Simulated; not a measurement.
# How long does r²SCAN take for CH4F2NSi?

CH4F2NSi (SMILES FC=[NH+][SiH2]F) has 9 atoms, and is taken here with a charge of +1 and with spin multiplicity 1. A run at the r²SCAN-D4/def2-SVP level (94 basis functions) needed 1.6 s, on 1 thread of an Intel Xeon Platinum 8488C (Sapphire Rapids).

Neighbour distances include: Si–F 1.59 Å, Si–N 1.87 Å, C–F 1.28 Å, C–N 1.27 Å. Single points, run with an electronic-structure code. Each one ran with 1 thread of an Intel Xeon Platinum 8488C (Sapphire Rapids).

| Method | Basis | Energy (hartree) | HOMO–LUMO gap (eV) | Wall time | Notes |
| --- | --- | --- | --- | --- | --- |
| r²SCAN-D4 | def2-SVP (94 functions) | −583.74667 | 6.03 | 1.6 s | no search from other starts |
| HF | STO-3G (33 functions) | −575.00559 | – | 0.22 s |  |

No cost ratio is given, since the runs differ in settings.

The r²SCAN-D4/def2-SVP run was launched with `dft run input.yaml --threads 1 --pin off --max-ram 2610MiB --events-out events.jsonl --progress --plain --runs-dir runs`.

Each time is the wall time of a single run on a host shared with other jobs, which makes it rough. The program was a development build of December 2026, and later builds may differ in speed. Unless noted, its times include a search for a lower state from other starts. Results belong to these settings; their convergence is not shown here.
